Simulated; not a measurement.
# Si2NH2F2 at 2 levels of theory: results, times and hardware

Si2NH2F2 (SMILES F[Si]=N[SiH2]F) has 7 atoms, and is taken here as neutral and with spin multiplicity 2. A run at the r²SCAN-D4/def2-SVP level (88 basis functions) took 1.4 s, on 2 threads of an Intel Xeon 6975P-C (Granite Rapids). Every run below took under ten seconds.

Neighbour distances: Si–F 1.62 Å, Si–N 1.62 to 1.71 Å, Si–H 1.45 to 1.46 Å. Single points, computed with an electronic-structure code. Settings: unrestricted. Hardware for each run: 2 threads of an Intel Xeon 6975P-C (Granite Rapids).
- r²SCAN-D4 (def2-SVP, 88 functions; no search from other starts): 1.4 s; energy −834.15561 hartree
- HF (STO-3G, 35 functions): 0.30 s; energy −822.18352 hartree

No ratio is drawn from the two times, since the runs differ in settings.

The r²SCAN-D4/def2-SVP run was launched with `dft run input.yaml --threads 2 --pin off --max-ram 4350MiB --events-out events.jsonl --progress --plain --runs-dir runs`.

Each time is the wall time of a single run on a host shared with other jobs, which makes it rough. The program was a development build of December 2026, and later builds may differ in speed. Unless noted, its times include a search for a lower state from other starts. The results hold for the settings shown, and need not be converged.
